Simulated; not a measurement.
# C2H3AlF2Zn: results and run times by method

C2H3AlF2Zn has 9 atoms, and is taken here as neutral and with spin multiplicity 1. A run at the r²SCAN-D4/def2-SVP level (120 basis functions) finished in 3.3 s, on 2 threads of an Arm Neoverse V1. Every run below took under ten seconds.

Neighbour distances include: Zn–Al 2.61 Å, Zn–C 2.06 Å, Al–F 1.70 Å, Al–C 2.15 Å. Single points, computed with an electronic-structure code. Each one ran with 2 threads of an Arm Neoverse V1.
- r²SCAN-D4 (def2-SVP, 120 functions; no search from other starts): 3.3 s; energy −2298.89846 hartree
- HF (STO-3G, 50 functions): 0.74 s; energy −2268.86054 hartree

No ratio is drawn from the two times, since the runs differ in settings.

The r²SCAN-D4/def2-SVP run was launched with `dft run input.yaml --threads 2 --pin off --max-ram 4350MiB --events-out events.jsonl --progress --plain --runs-dir runs`.

Times are wall-clock times, each measured once on a shared host, where other jobs can slow it. The times of the program are those of a development build of December 2026. Unless noted, its times include a search for a lower state from other starts. The results hold for the settings shown, and need not be converged.
